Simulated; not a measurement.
# What PBE and HSE06 cost for Al4Bi3N

The system is a crystal of composition Al4Bi3N. A run at the HSE06 level (8 atoms, 4×2×4 k mesh) finished in 1.8 min, on one NVIDIA H100 GPU and 2 threads of an AMD EPYC 7R13 (Zen 3). Every run below took under five minutes.

Cell: 8 atoms, space group Pmm2, edges of 4.092, 8.584 and 5.635 Å, angles of 90°, 24.74 Å³ per atom. Single points with forces, stress and bands on a path, run with an electronic-structure code. Settings: no spin polarisation.

| Method | Basis | k mesh | Gap (eV) | Pressure (GPa) | Largest force (eV/Å) | Wall time | Hardware | Notes |
| --- | --- | --- | --- | --- | --- | --- | --- | --- |
| PBE | PAW, 420 eV | 6×4×4 | none | 1.6 | 0.230 | 26 s | 2 threads, AMD EPYC 7R13 (Zen 3) |  |
| r²SCAN | PAW, 500 eV | 6×4×4 | none | 0.0 | 0.002 | 25 s | 2 threads, AMD EPYC 7R13 (Zen 3) | also fields on a grid |
| HSE06 | PAW, 420 eV | 4×2×4 | none | −0.5 | 0.144 | 1.8 min | 1 × NVIDIA H100 + 2 threads, AMD EPYC 7R13 (Zen 3) | also fields on a grid |

No ratio to PBE is drawn for r²SCAN or HSE06, since the runs differ in hardware or settings.

Starting cell: 8 atoms, space group Pmm2, edges of 4.131, 8.681 and 5.652 Å, angles of 90°, 25.34 Å³ per atom. Relaxation of cell and atoms, computed with an electronic-structure code. Further output: fields on a grid. Settings: plane waves to 500 eV with PAW; a 6×4×4 k mesh; no spin polarisation. r²SCAN took 2.0 min on 2 threads of an AMD EPYC 7R13 (Zen 3). Result: relaxed volume 24.74 Å³/atom, no gap.

The r²SCAN (relaxation) run was launched with `dft run input.yaml --threads 2 --pin off --max-ram 29491MiB --backend cpu --events-out ev --progress --plain --runs-dir out`.

Times are wall-clock times, each measured once on a host shared with other jobs, which makes it rough. Other jobs may have used the GPU too. The times of the program are those of a development build of December 2026. The results hold for the settings shown, and need not be converged.
